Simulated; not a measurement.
CH5GeS at 2 levels of theory: results, times and hardware

CH5GeS (SMILES S.[CH3][Ge]) has 8 atoms, and is taken here as neutral and with spin multiplicity 2. A run at the r²SCAN-D4/def2-SVP level (89 basis functions) needed 5.4 s, on 2 threads of an Arm Neoverse V2. Every run below took under ten seconds.

Neighbour distances: Ge–C 2.04 Å, S–H 1.33 Å, C–H 1.09 Å. No bond of normal length joins CH3Ge and H2S, which come within 2.53 Å. Single points, computed with an electronic-structure code. Settings: unrestricted. Hardware for each run: 2 threads of an Arm Neoverse V2.

Method     Basis                    Energy (hartree)  Wall time  Notes
r²SCAN-D4  def2-SVP (89 functions)  −2515.76071       5.4 s      no search from other starts
HF         STO-3G (37 functions)    −2485.13054       0.78 s

No cost ratio is given, since the runs differ in settings.

The r²SCAN-D4/def2-SVP run was launched with:
    dft run input.yaml --threads 2 --pin off --max-ram 4350MiB --events-out events.jsonl --progress --plain --runs-dir runs

Times are wall-clock times, each measured once on a host shared with other jobs, which makes it rough. The program was a development build of December 2026, and later builds may differ in speed. Unless noted, its times include a search for a lower state from other starts. Results belong to these settings; their convergence is not shown here.
